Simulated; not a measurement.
# What PBE0 and CCSD(T) cost for CH7InN

CH7InN (SMILES C[NH2+][InH2]) has 10 atoms, and is taken here with a charge of +1 and with spin multiplicity 1. A run at the CCSD(T)/def2-TZVP level (154 basis functions) took 37 s, on 2 threads of an Arm Neoverse V1.

Neighbour distances include: In–N 2.37 Å, C–N 1.50 Å, In–H 1.71 Å, N–H 1.03 Å. Single points, run with an electronic-structure code. Settings: core potential. Each one ran with 2 threads of an Arm Neoverse V1.

| Method | Basis | Energy (hartree) | Correlation energy (hartree) | HOMO–LUMO gap (eV) | Wall time | Notes |
| --- | --- | --- | --- | --- | --- | --- |
| PBE0 | def2-TZVPD (193 functions) | −286.87367 | – | 7.14 | 5.1 s | also forces |
| CCSD(T) | def2-TZVP (154 functions) | −286.12787 | −0.71361 | – | 37 s | 6 frozen orbitals |

No ratio is drawn from the two times, since the runs differ in settings.

The CCSD(T)/def2-TZVP run was launched with `dft run input.yaml --threads 2 --pin off --max-ram 4350MiB --events-out events.jsonl --progress --plain --runs-dir runs`.

Each time is the wall time of a single run on a host shared with other jobs, which makes it rough. The program was a development build of December 2026, and later builds may differ in speed. Unless noted, its times include a search for a lower state from other starts. Results belong to these settings; their convergence is not shown here.
